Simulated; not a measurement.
The cost of calculations on GeH4Se3

GeH4Se3 (SMILES [SeH][GeH2][Se][SeH]) has 8 atoms, and is taken here as neutral and with spin multiplicity 1. A run at the CCSD(T)/def2-SVP level (148 basis functions) needed 25 s, on 2 threads of an AMD EPYC 9R45 (Zen 5). Every run below took under a minute.

Neighbour distances: Se–Se 2.34 Å, Ge–Se 2.35 to 2.37 Å, Se–H 1.47 to 1.48 Å, Ge–H 1.54 Å. Single points, computed with an electronic-structure code. Each run used 2 threads of an AMD EPYC 9R45 (Zen 5).

Method   Basis                       Energy (hartree)  Correlation energy (hartree)  Wall time  Notes
MP2      def2-TZVPP (248 functions)  −9278.36948       −1.07581                      5.7 s      36 frozen orbitals
CCSD(T)  def2-SVP (148 functions)    −9277.11300       −0.98181                      25 s       36 frozen orbitals

No cost ratio is given, since the runs differ in settings.

Another geometry was used too. Neighbour distances: Se–Se 2.29 Å, Ge–Se 2.33 to 2.40 Å, Se–H 1.44 to 1.46 Å, Ge–H 1.52 to 1.53 Å. Single point, run with an electronic-structure code. Settings: def2-SVP (148 functions); no search from other starts. r²SCAN-D4 took 1.3 s on 2 threads of an AMD EPYC 9R45 (Zen 5). Result: energy −9282.96821 hartree, HOMO–LUMO gap 3.70 eV.

The CCSD(T)/def2-SVP run was launched with:
    dft run input.yaml --threads 2 --pin off --max-ram 6090MiB --events-out events.jsonl --progress --plain --runs-dir runs

Times are wall-clock times, each measured once on a shared host, where other jobs can slow it. The program was a development build of December 2026, and later builds may differ in speed. Unless noted, its times include a search for a lower state from other starts. The results hold for the settings shown, and need not be converged.
